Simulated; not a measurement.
# Timings for CHCl2GeNO: BLYP, CCSD(T) and more

CHCl2GeNO (SMILES O=C=[N][GeH]([Cl])[Cl]) has 7 atoms, and is taken here as neutral and with spin multiplicity 1. A run at the CCSD(T)/def2-TZVPP level (239 basis functions) finished in 2.6 min, on 4 threads of an AMD EPYC 7B13 (Zen 3). Every run below took under five minutes.

Neighbour distances include: Ge–Cl 2.13 Å, Ge–N 1.81 Å, C–O 1.16 Å, C–N 1.21 Å. Single points, run with an electronic-structure code. Each run used 4 threads of an AMD EPYC 7B13 (Zen 3).

| Method | Basis | Energy (hartree) | Correlation energy (hartree) | HOMO–LUMO gap (eV) | Dipole (D) | Wall time | Notes |
| --- | --- | --- | --- | --- | --- | --- | --- |
| BLYP-D4 | def2-TZVPP (239 functions) | −3166.34515 | – | 5.32 | – | 1.7 s |  |
| revPBE-D4 | def2-TZVPP (239 functions) | −3165.95041 | – | 5.46 | – | 1.7 s |  |
| B97M-V | def2-TZVPP (239 functions) | −3165.65400 | – | 6.12 | – | 5.5 s |  |
| r²SCAN-D4 | def2-TZVPP (239 functions) | −3166.15740 | – | 6.03 | 1.92 | 3.8 s | also forces |
| HSE06-D4 | def2-TZVPP (239 functions) | −3165.54077 | – | 7.07 | – | 3.6 s |  |
| PBE0-D4 | def2-TZVPP (239 functions) | −3165.56325 | – | 7.84 | – | 3.2 s |  |
| r²SCAN0-D4 | def2-TZVPP (239 functions) | −3166.10190 | – | 8.24 | – | 4.9 s |  |
| PBE-QIDH | def2-TZVPP (239 functions) | −3165.03724 | – | – | – | 5.5 s | 22 frozen orbitals |
| MP2 | def2-QZVPP (430 functions) | −3163.95740 | −1.52475 | – | – | 17 s | 22 frozen orbitals |
| RPA@PBE | def2-TZVPP (239 functions) | −3164.09472 | −1.82721 | – | – | 3.9 s | 22 frozen orbitals |
| CCSD(T) | def2-TZVPP (239 functions) | −3163.61857 | −1.26024 | – | – | 2.6 min | 22 frozen orbitals |

With matching settings and hardware, PBE-QIDH/def2-TZVPP took about 3.2 times as long as BLYP-D4/def2-TZVPP, RPA@PBE/def2-TZVPP about 2.3 times and CCSD(T)/def2-TZVPP about 92 times. No ratio to BLYP-D4/def2-TZVPP is drawn for r²SCAN-D4/def2-TZVPP or MP2/def2-QZVPP, since the runs differ in settings.

The CCSD(T)/def2-TZVPP run was launched with `dft run in.yaml --threads 4 --pin off --events-out ev --progress --plain --max-ram 10444MiB`.

Times are wall-clock times, each measured once on a shared host, where other jobs can slow it. The times of the program are those of a development build of December 2026. Unless noted, its times include a search for a lower state from other starts. Results belong to these settings; their convergence is not shown here.
